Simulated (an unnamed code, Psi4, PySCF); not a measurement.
How long does CCSD(T) take for C4H?

C4H (SMILES [C-]#CC#C) has 5 atoms, and is taken here with a charge of −1 and with spin multiplicity 1. A run at the CCSD(T)/6-31G** level (65 basis functions) took 6.3 s in Psi4, on 1 thread of an Intel Xeon 6975P-C (Granite Rapids).

Neighbour distances: C–C 1.22 to 1.36 Å, C–H 1.06 Å. Single points, computed with Psi4 1.11.

Method   Basis                     Energy (hartree)  Correlation energy (hartree)  HOMO–LUMO gap (eV)  Wall time  Hardware                                                     Notes
BLYP     pcseg-2 (134 functions)   −152.91398        –                             4.16                51 s       1 thread, Intel Xeon Platinum 8259CL (Cascade Lake)          also forces
TPSS     cc-pVTZ (134 functions)   −152.97271        –                             4.55                2.0 min    1 thread, Intel Xeon Platinum 8259CL (Cascade Lake)          also forces
HF       3-21G (38 functions)      −151.03987        –                             12.77               2.3 s      1 thread, Intel Xeon Platinum 8259CL (Cascade Lake)          also forces
B3LYP    6-31G* (62 functions)     −152.87017        –                             6.06                11 s       1 thread, AMD EPYC 7R43 (Zen 3)                              Cartesian functions
HSE06    def2-SVPD (88 functions)  −152.60241        –                             5.31                23 s       1 thread, Intel Xeon 6975P-C (Granite Rapids)
PBE0     def2-SVP (61 functions)   −152.57576        –                             6.42                11 s       1 thread, Intel Xeon Platinum 8275CL (Skylake/Cascade Lake)  also forces
MP3      def2-SVPD (88 functions)  −152.31558        −0.52683                      –                   3.3 s      1 thread, Intel Xeon Platinum 8275CL (Skylake/Cascade Lake)  4 frozen orbitals; density fitting; density fitting for correlation
CCSD(T)  6-31G** (65 functions)    −152.48493        −0.54184                      –                   6.3 s      1 thread, Intel Xeon 6975P-C (Granite Rapids)                4 frozen orbitals; sfX2C; Cartesian functions

No ratio to BLYP/pcseg-2 is drawn for the higher levels, since the runs differ in hardware or settings.

Another geometry was used too. Neighbour distances: C–C 1.23 to 1.37 Å, C–H 1.07 Å. Single points, computed with PySCF 2.14.0 (with in-house routines). Settings: ma-def2-TZVP (146 functions); density fitting. Each one ran with 1 thread of an Arm Neoverse V1.

Method       Energy (hartree)  HOMO–LUMO gap (eV)
PBE-D3(BJ)   −152.76025        3.28
M06-L        −152.92808        3.36
HF           −151.95908        7.42
PBE0-D3(BJ)  −152.75733        4.57

No ratio to PBE-D3(BJ) is drawn for M06-L or PBE0-D3(BJ), because of different settings or a very short run.

Neighbour distances at the start: C–C 1.22 to 1.36 Å, C–H 1.06 Å. Geometry optimisation, computed with the unnamed code. Settings: def2-TZVPD (157 functions), PBE0-D4. Result: energy −152.75755 hartree.

The CCSD(T)/6-31G** run was launched with:
    python job.py

Each time is the wall time of a single run on a shared host, where other jobs can slow it. The unnamed code was a development build of December 2026. Results belong to these settings; their convergence is not shown here.
